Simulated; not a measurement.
# Timings for AgAlSe2: PBE and r²SCAN

The system is a crystal of composition AgAlSe2. A run at the r²SCAN level (8 atoms, 6×6×6 k mesh) took 16 s, on 2 threads of an AMD EPYC 7R13 (Zen 3). Every run below took under five minutes.

Cell: 8 atoms, space group I4_1/amd, edges of 6.770 Å, angles of 132.8°, 132.8° and 69°, 20.49 Å³ per atom. Single points with forces, stress and bands on a path, run with an electronic-structure code. Settings: a 6×6×6 k mesh; no spin polarisation. Each one ran with 2 threads of an AMD EPYC 7R13 (Zen 3).
- PBE (plane waves to 420 eV with PAW; also fields on a grid): 17 s; no gap, pressure 1.5 GPa, largest force 0.172 eV/Å
- r²SCAN (plane waves to 500 eV with PAW): 16 s; no gap, pressure 0.0 GPa, largest force 0.000 eV/Å

No ratio is drawn from the two times, since the runs differ in settings.

Starting cell: 8 atoms, space group I4_1/amd, edges of 6.828 Å, angles of 133.1°, 133.1° and 68.5°, 20.85 Å³ per atom. Relaxation of cell and atoms, computed with an electronic-structure code. Further output: fields on a grid. Settings: plane waves to 500 eV with PAW; a 6×6×6 k mesh; no spin polarisation. r²SCAN took 87 s on 2 threads of an AMD EPYC 7R13 (Zen 3). Result: relaxed volume 20.49 Å³/atom, no gap.

The r²SCAN (single point) run was launched with `dft run input.yaml --threads 2 --pin off --max-ram 18432MiB --backend cpu --events-out ev --progress --plain --runs-dir out`.

Each time is the wall time of a single run on a shared host, where other jobs can slow it. The times of the program are those of a development build of December 2026. The results hold for the settings shown, and need not be converged.
